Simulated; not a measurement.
# What HF and r²SCAN cost for C5H6N2O

C5H6N2O (SMILES C=C(O)N=CCC#N) has 14 atoms, and is taken here as neutral and with spin multiplicity 1. A run at the r²SCAN-D4/def2-SVP level (142 basis functions) finished in 6.0 s, on 2 threads of an Intel Xeon at 2.5 GHz (Skylake/Cascade Lake). Every run below took under ten seconds.

Neighbour distances include: C–O 1.37 Å, C–N 1.14 to 1.38 Å, C–C 1.33 to 1.50 Å, O–H 0.96 Å. Single points, run with an electronic-structure code. Each one ran with 2 threads of an Intel Xeon at 2.5 GHz (Skylake/Cascade Lake).

| Method | Basis | Energy (hartree) | HOMO–LUMO gap (eV) | Wall time | Notes |
| --- | --- | --- | --- | --- | --- |
| r²SCAN-D4 | def2-SVP (142 functions) | −378.31287 | 3.79 | 6.0 s | no search from other starts |
| HF | STO-3G (46 functions) | −371.73277 | – | 1.1 s |  |

No ratio is drawn from the two times, since the runs differ in settings.

The r²SCAN-D4/def2-SVP run was launched with `dft run input.yaml --threads 2 --pin off --max-ram 5220MiB --events-out events.jsonl --progress --plain --runs-dir runs`.

Each time is the wall time of a single run on a shared host, where other jobs can slow it. The program was a development build of December 2026, and later builds may differ in speed. Unless noted, its times include a search for a lower state from other starts. The results hold for the settings shown, and need not be converged.
